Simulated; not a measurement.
# The cost of calculations on HgCd2Te3

The system is a crystal of composition HgCd2Te3. A run at the r²SCAN level (6 atoms, 12×12×4 k mesh) finished in 44 s, on 4 threads of an Intel Xeon 6975P-C (Granite Rapids), building on an earlier run. Every run below took under a minute.

Cell: 6 atoms, space group P3m1, edges of 4.690, 4.690 and 11.473 Å, angles of 90°, 90° and 120°, 36.43 Å³ per atom. Single points, run with an electronic-structure code. Settings: no spin polarisation. Hardware for each run: 4 threads of an Intel Xeon 6975P-C (Granite Rapids).

| Method | Basis | k mesh | Gap (eV) | Pressure (GPa) | Wall time | Notes |
| --- | --- | --- | --- | --- | --- | --- |
| PBE | PAW, 420 eV | 6×6×2 | none | 0.0 | 3.7 s | also forces and stress |
| r²SCAN | PAW, 500 eV | 12×12×4 | 0.33 | – | 44 s | started from an earlier run; also bands on a path |

No ratio is drawn from the two times, since the runs differ in settings.

The r²SCAN run was launched with `dft run input.yaml --threads 4 --pin off --max-ram 8192MiB --backend cpu --events-out ev --progress --plain --runs-dir out`.

Times are wall-clock times, each measured once on a host shared with other jobs, which makes it rough. The times of the program are those of a development build of December 2026. Gaps are read on the k mesh, which can miss the band edges. The results hold for the settings shown, and need not be converged.
